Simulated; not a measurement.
# What HF and r²SCAN cost for C2H4FNaSi

C2H4FNaSi has 9 atoms, and is taken here as neutral and with spin multiplicity 1. A run at the r²SCAN-D4/def2-SVP level (95 basis functions) took 1.6 s, on 2 threads of an Intel Xeon at 2.7 GHz. Every run below took under ten seconds.

Neighbour distances include: Si–F 1.62 Å, Si–C 1.85 to 1.86 Å, C–C 1.35 Å, Si–H 1.44 Å. No bond of normal length joins C2H3FSi and NaH, which come within 3.10 Å. Single points, computed with an electronic-structure code. Hardware for each run: 2 threads of an Intel Xeon at 2.7 GHz.

| Method | Basis | Energy (hartree) | Wall time | Notes |
| --- | --- | --- | --- | --- |
| r²SCAN-D4 | def2-SVP (95 functions) | −629.73493 | 1.6 s | no search from other starts |
| HF | STO-3G (37 functions) | −620.40165 | 0.23 s |  |

No ratio is drawn from the two times, since the runs differ in settings.

The r²SCAN-D4/def2-SVP run was launched with `dft run input.yaml --threads 2 --pin off --max-ram 4350MiB --events-out events.jsonl --progress --plain --runs-dir runs`.

Times are wall-clock times, each measured once on a host shared with other jobs, which makes it rough. The program was a development build of December 2026, and later builds may differ in speed. Unless noted, its times include a search for a lower state from other starts. Results belong to these settings; their convergence is not shown here.
